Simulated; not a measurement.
# Cd13H34S13 at 3 levels of theory: results, times and hardware

Cd13H34S13 has 60 atoms, and is taken here with a charge of +1 and with spin multiplicity 2. A run at the PBE0-D4/def2-TZVP level (1205 basis functions) needed 43 s, on one NVIDIA H100 GPU and 11 threads of an AMD EPYC 7R13 (Zen 3). Every run below took under a minute.

Neighbour distances include: Cd–Cd 3.15 to 3.22 Å, Cd–S 2.48 to 3.05 Å, Cd–H 1.68 to 1.96 Å, S–H 1.36 to 1.42 Å. No bond of normal length joins Cd13H28S12, H2S, H2 and H2, which come within 2.37 Å. Single points, run with an electronic-structure code. Settings: def2-TZVP (1205 functions); unrestricted; no search from other starts; density fitting; core potential. Each run used one NVIDIA H100 GPU and 11 threads of an AMD EPYC 7R13 (Zen 3).

| Method | Energy (hartree) | Wall time | Notes |
| --- | --- | --- | --- |
| PBE-D4 | −7375.93912 | 17 s | started from an earlier run |
| B97M-V | −7376.75705 | 28 s | started from an earlier run |
| PBE0-D4 | −7376.23671 | 43 s |  |

No ratio to PBE-D4 is drawn for B97M-V or PBE0-D4, because of different settings or a start from an earlier run.

The PBE0-D4 run was launched with `dft run in.yaml --threads 11 --pin off --events-out ev --progress --plain --max-ram 166912MiB --backend cuda --devices 0, --max-vram 75GiB`.

Times are wall-clock times, each measured once on a host shared with other jobs, which makes it rough. The times of the program are those of a development build of December 2026. Results belong to these settings; their convergence is not shown here.
